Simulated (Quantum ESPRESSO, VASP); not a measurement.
ZrCu2: results and run times by method

The system is a crystal of composition ZrCu2. A run at the r²SCAN+SOC level (3 atoms, 7×7×7 k mesh) took 40 min in VASP, with 1 MPI rank on an Intel Xeon.

Cell: 3 atoms, space group C2/m, edges of 3.571, 3.571 and 3.460 Å, angles of 103.5°, 103.5° and 75.3°, 13.59 Å³ per atom. Single point with forces, stress and populations, run with VASP 6.6.1. Settings: plane waves to 660 eV with PAW (Cu, Zr_sv); a 7×7×7 k mesh; noncollinear spin. r²SCAN+SOC took 40 min with 1 MPI rank on an Intel Xeon. Result: pressure 30.0 GPa, largest force 1.146 eV/Å.

The forces show that the atoms are well away from equilibrium. The time of r²SCAN+SOC includes a first step with PBE, which took 9.8 min.

The cell is the same as above. Single point with forces and stress, run with Quantum ESPRESSO 7.5. Settings: plane waves to 1252 eV with unnamed-code NC SR PBE; a 4×4×4 k mesh; no spin polarisation. PW91 result: no gap, pressure 32.7 GPa, largest force 1.027 eV/Å.

The forces show that the atoms are well away from equilibrium.

Each step of the r²SCAN+SOC run was launched with:
    mpirun -np 1 vasp_ncl > vasp.out

Times are wall-clock times, each measured once on a shared host, where other jobs can slow it. The 4×4×4 mesh is coarse, and a denser one would cost more. The results hold for the settings shown, and need not be converged.
